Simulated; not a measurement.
# What HF and r²SCAN cost for C4H6N2OS

C4H6N2OS (SMILES CCOc1cnsn1) has 14 atoms, and is taken here as neutral and with spin multiplicity 1. A run at the r²SCAN-D4/def2-SVP level (146 basis functions) took 2.2 s, on 4 threads of an Arm Neoverse V1. Every run below took under ten seconds.

Neighbour distances include: N–S 1.62 to 1.63 Å, C–O 1.33 to 1.42 Å, C–N 1.31 to 1.32 Å, C–C 1.43 to 1.52 Å. Single points, run with an electronic-structure code. Each run used 4 threads of an Arm Neoverse V1.

| Method | Basis | Energy (hartree) | Wall time | Notes |
| --- | --- | --- | --- | --- |
| r²SCAN-D4 | def2-SVP (146 functions) | −738.34047 | 2.2 s | no search from other starts |
| HF | STO-3G (50 functions) | −727.58919 | 0.22 s |  |

No cost ratio is given, since the runs differ in settings.

The r²SCAN-D4/def2-SVP run was launched with `dft run input.yaml --threads 4 --pin off --max-ram 7830MiB --events-out events.jsonl --progress --plain --runs-dir runs`.

Each time is the wall time of a single run on a host shared with other jobs, which makes it rough. The program was a development build of December 2026, and later builds may differ in speed. Unless noted, its times include a search for a lower state from other starts. Results belong to these settings; their convergence is not shown here.
